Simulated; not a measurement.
# CH3CuGeSi at 2 levels of theory: results, times and hardware

CH3CuGeSi has 7 atoms, and is taken here as neutral and with spin multiplicity 1. A run at the r²SCAN-D4/def2-SVP level (110 basis functions) needed 1.3 s, on 2 threads of an Intel Xeon 6975P-C (Granite Rapids). Every run below took under ten seconds.

Neighbour distances include: Cu–Ge 2.77 Å, Cu–Si 2.25 Å, Ge–C 1.86 Å, Si–C 1.85 Å. Single points, run with an electronic-structure code. Each run used 2 threads of an Intel Xeon 6975P-C (Granite Rapids).

| Method | Basis | Energy (hartree) | HOMO–LUMO gap (eV) | Wall time | Notes |
| --- | --- | --- | --- | --- | --- |
| r²SCAN-D4 | def2-SVP (110 functions) | −4046.16919 | 2.46 | 1.3 s | no search from other starts |
| HF | STO-3G (53 functions) | −3996.69292 | – | 2.0 s |  |

No ratio is drawn from the two times, since the runs differ in settings.

The r²SCAN-D4/def2-SVP run was launched with `dft run input.yaml --threads 2 --pin off --max-ram 4350MiB --events-out events.jsonl --progress --plain --runs-dir runs`.

Each time is the wall time of a single run on a host shared with other jobs, which makes it rough. The times of the program are those of a development build of December 2026. Unless noted, its times include a search for a lower state from other starts. The results hold for the settings shown, and need not be converged.
